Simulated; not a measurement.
# What PBE0 and B3LYP cost for CH6BFS2Si

CH6BFS2Si (SMILES BC(F)(S)S[SiH3]) has 12 atoms, and is taken here as neutral and with spin multiplicity 1. A geometry optimisation at the B3LYP-D4/def2-SVP level (126 basis functions) took 78 s, on 2 threads of an Intel Xeon Platinum 8259CL (Cascade Lake).

Neighbour distances at the start include: Si–S 2.18 Å, C–S 1.74 to 1.84 Å, C–F 1.37 Å, B–C 1.66 Å. Geometry optimisations, computed with an electronic-structure code. Settings: def2-SVP (126 functions).

| Method | Energy (hartree) | Dipole (D) | Wall time | Hardware |
| --- | --- | --- | --- | --- |
| B3LYP-D4 | −1251.87907 | 0.94 | 78 s | 2 threads, Intel Xeon Platinum 8259CL (Cascade Lake) |
| PBE0 | −1251.22362 | 1.10 | 69 s | 2 threads, Arm Neoverse V2 |

No ratio is drawn from the two times, since the runs differ in hardware and settings.

The B3LYP-D4 run was launched with `dft run input.yaml --threads 2 --pin off --max-ram 3072MiB --backend cpu --events-out ev --progress --plain --runs-dir out`.

Each time is the wall time of a single run on a shared host, where other jobs can slow it. The program was a development build of December 2026, and later builds may differ in speed. Unless noted, its times include a search for a lower state from other starts. The results hold for the settings shown, and need not be converged.
